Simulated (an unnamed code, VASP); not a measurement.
# How long does r²SCAN take for NaC2N3H2O?

The system is a periodic cell of composition NaC2N3H2O. A run at the r²SCAN level (54 atoms, 3×3×3 k mesh) took 2.5 min in the unnamed code, on 1 thread of an Intel Xeon Platinum 8375C (Ice Lake).

Cell: 54 atoms, space group P-62c, edges of 10.303, 10.303 and 6.598 Å, angles of 90°, 90° and 120°, 11.23 Å³ per atom. Single points with forces, stress, populations and field gradients, run with the unnamed code. Settings: a 3×3×3 k mesh; no spin polarisation. Hardware for each run: 1 thread of an Intel Xeon Platinum 8375C (Ice Lake).

| Method | Basis | Gap (eV) | Pressure (GPa) | Largest force (eV/Å) | Wall time | Notes |
| --- | --- | --- | --- | --- | --- | --- |
| PBE | PAW, 420 eV | 3.80 | 0.2 | 0.650 | 67 s |  |
| r²SCAN | PAW, 500 eV | 4.17 | −3.2 | 1.333 | 2.5 min | also fields on a grid |

No ratio is drawn from the two times, since the runs differ in settings. The forces show that the atoms are well away from equilibrium.

The cell is the same as above. Single point with forces, stress and field gradients, run with VASP 6.6.1. Settings: plane waves to 580 eV with PAW (C, H, N, Na_pv, O); a 3×3×3 k mesh; no spin polarisation. r²SCAN result: gap 4.16 eV, pressure −2.8 GPa, largest force 0.924 eV/Å.

The forces show that the atoms are well away from equilibrium.

The r²SCAN (unnamed code) run was launched with `dft run input.yaml --threads 1 --pin off --max-ram 2560MiB --backend cpu --events-out ev --progress --plain --runs-dir out`.

Times are wall-clock times, each measured once on a host shared with other jobs, which makes it rough. The times of the unnamed code are those of a development build of December 2026. Gaps are read on the k mesh, which can miss the band edges. Results belong to these settings; their convergence is not shown here.
